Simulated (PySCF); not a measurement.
# The cost of calculations on C5H9FN3

C5H9FN3 (SMILES Cc1c(F)n(C)n[n+]1C) has 18 atoms, and is taken here with a charge of +1 and with spin multiplicity 1. An NMR calculation at the PBE0/pcSseg-1 level (198 basis functions) finished in 24 s in PySCF, on 1 thread of an Intel Xeon 6975P-C (Granite Rapids). Every run below took under a minute.

Neighbour distances include: C–F 1.29 Å, N–N 1.30 to 1.31 Å, C–N 1.35 to 1.46 Å, C–C 1.38 to 1.48 Å. NMR calculations, computed with PySCF 2.14.0 (with in-house routines). Settings: pcSseg-1 (198 functions); density fitting. Each run used 1 thread of an Intel Xeon 6975P-C (Granite Rapids).

| Method | Mean C shielding (ppm) | Mean H shielding (ppm) | HOMO–LUMO gap (eV) | Wall time | Notes |
| --- | --- | --- | --- | --- | --- |
| PBE0 | 110.2 | 27.51 | 6.72 | 24 s | continuum solvent, methanol |
| WP04 | 94.8 | 27.78 | 5.55 | 25 s |  |

No cost ratio is given, since the runs differ in settings.

Each time is the wall time of a single run on a shared host, where other jobs can slow it. Results belong to these settings; their convergence is not shown here.
